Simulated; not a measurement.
# The cost of calculations on C6H6FN2

C6H6FN2 (SMILES C#Cc1c[nH+]c(F)n1C) has 15 atoms, and is taken here with a charge of +1 and with spin multiplicity 3, which need not be its ground state. A run at the PBE0/def2-SVPD level (231 basis functions) finished in 13 s, on 4 threads of an Arm Neoverse V2. Every run below took under a minute.

Neighbour distances include: C–F 1.29 Å, C–N 1.33 to 1.47 Å, C–C 1.21 to 1.41 Å, N–H 1.02 Å. Single point, run with an electronic-structure code. Settings: def2-SVPD (231 functions); unrestricted. PBE0 took 13 s on 4 threads of an Arm Neoverse V2. Result: energy −440.35331 hartree.

Another geometry was used too. Neighbour distances include: C–F 1.30 Å, C–N 1.32 to 1.44 Å, C–C 1.20 to 1.40 Å, N–H 1.01 Å. Single point, run with an electronic-structure code. Settings: def2-SVP (156 functions); unrestricted; no search from other starts. r²SCAN-D4 took 4.8 s on 4 threads of an Arm Neoverse V2. Result: energy −440.58452 hartree.

The PBE0/def2-SVPD run was launched with `dft run input.yaml --threads 4 --pin off --max-ram 7830MiB --events-out events.jsonl --progress --plain --runs-dir runs`.

Times are wall-clock times, each measured once on a host shared with other jobs, which makes it rough. The times of the program are those of a development build of December 2026. Unless noted, its times include a search for a lower state from other starts. The results hold for the settings shown, and need not be converged.
